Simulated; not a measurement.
# B8: results and run times by method

B8 has 8 atoms, and is taken here with a charge of −1 and with spin multiplicity 2. A run at the MP2/def2-TZVPD level (296 basis functions) finished in 20 s, on 4 threads of an Arm Neoverse V1, building on an earlier run.

Neighbour distances: B–B 1.58 to 2.00 Å. Single points, computed with an electronic-structure code. Settings: unrestricted; no search from other starts. Each one ran with 4 threads of an Arm Neoverse V1.

| Method | Basis | Energy (hartree) | Correlation energy (hartree) | Wall time | Notes |
| --- | --- | --- | --- | --- | --- |
| PBE-D4 | def2-TZVPD (296 functions) | −198.35862 | – | 24 s | started from an earlier run; also forces |
| B97M-V | def2-TZVPD (296 functions) | −198.77461 | – | 1.7 min | started from an earlier run |
| r²SCAN-D4 | def2-TZVPD (296 functions) | −198.52944 | – | 50 s | started from an earlier run |
| HF | STO-3G (40 functions) | −194.40755 | – | 0.25 s |  |
| HSE06-D4 | def2-TZVPD (296 functions) | −198.36283 | – | 27 s | started from an earlier run |
| PBE0-D4 | def2-TZVPD (296 functions) | −198.37707 | – | 34 s | started from an earlier run |
| B2PLYP | def2-TZVPD (296 functions) | −198.41987 | – | 44 s | 8 frozen orbitals; started from an earlier run |
| MP2 | def2-TZVPD (296 functions) | −197.98777 | −0.77799 | 20 s | 8 frozen orbitals; started from an earlier run |

No ratio to PBE-D4/def2-TZVPD is drawn for the higher levels, since the runs differ in settings. The highest filled level lies above zero in at least one run, where the extra charge is then held only by the finite basis. ⟨S²⟩ of the unrestricted determinant reaches 2.02, against 0.75 for a pure spin state.

The MP2/def2-TZVPD run was launched with `dft run in.yaml --threads 4 --pin off --events-out ev --progress --plain --max-ram 4787MiB`.

Times are wall-clock times, each measured once on a shared host, where other jobs can slow it. The program was a development build of December 2026, and later builds may differ in speed. The results hold for the settings shown, and need not be converged.
